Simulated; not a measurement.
# The cost of calculations on C2H7InZn

C2H7InZn (SMILES [CH3][Zn][CH2][InH2]) has 11 atoms, and is taken here as neutral and with spin multiplicity 1. A run at the CCSD(T)/def2-TZVPP level (274 basis functions) needed 6.6 min, on 4 threads of an Arm Neoverse V2.

Neighbour distances: In–C 2.13 Å, Zn–C 1.94 Å, In–H 1.73 Å, C–H 1.09 Å. Single points, computed with an electronic-structure code. Settings: def2-TZVPP (274 functions); core potential. Each one ran with 4 threads of an Arm Neoverse V2.

| Method | Energy (hartree) | Correlation energy (hartree) | HOMO–LUMO gap (eV) | Dipole (D) | Wall time | Notes |
| --- | --- | --- | --- | --- | --- | --- |
| BLYP-D4 | −2049.95107 | – | 3.60 | – | 3.2 s |  |
| revPBE-D4 | −2049.87572 | – | 3.77 | – | 2.6 s |  |
| B97M-V | −2049.59966 | – | 3.92 | – | 13 s |  |
| r²SCAN-D4 | −2049.95545 | – | 4.17 | 1.18 | 7.0 s | also forces |
| HSE06-D4 | −2049.59287 | – | 4.72 | – | 4.9 s |  |
| PBE0-D4 | −2049.60189 | – | 5.47 | – | 4.5 s |  |
| ωB97X-V | −2049.73609 | – | 9.40 | – | 11 s |  |
| PBE-QIDH | −2049.13427 | – | – | – | 8.0 s | 15 frozen orbitals |
| MP2 | −2048.44349 | −1.64745 | – | – | 20 s | no frozen orbitals; no search from other starts; also forces |
| RPA@PBE | −2048.42808 | −1.70386 | – | – | 8.5 s | 15 frozen orbitals |
| CCSD(T) | −2047.99771 | −1.19549 | – | – | 6.6 min | 15 frozen orbitals |

With matching settings and hardware, PBE-QIDH took about 2.5 times as long as BLYP-D4, RPA@PBE about 2.7 times and CCSD(T) about 130 times. No ratio to BLYP-D4 is drawn for r²SCAN-D4 or MP2, since the runs differ in settings.

The CCSD(T) run was launched with `dft run in.yaml --threads 4 --pin off --events-out ev --progress --plain --max-ram 10444MiB`.

Each time is the wall time of a single run on a host shared with other jobs, which makes it rough. The times of the program are those of a development build of December 2026. Unless noted, its times include a search for a lower state from other starts. Results belong to these settings; their convergence is not shown here.
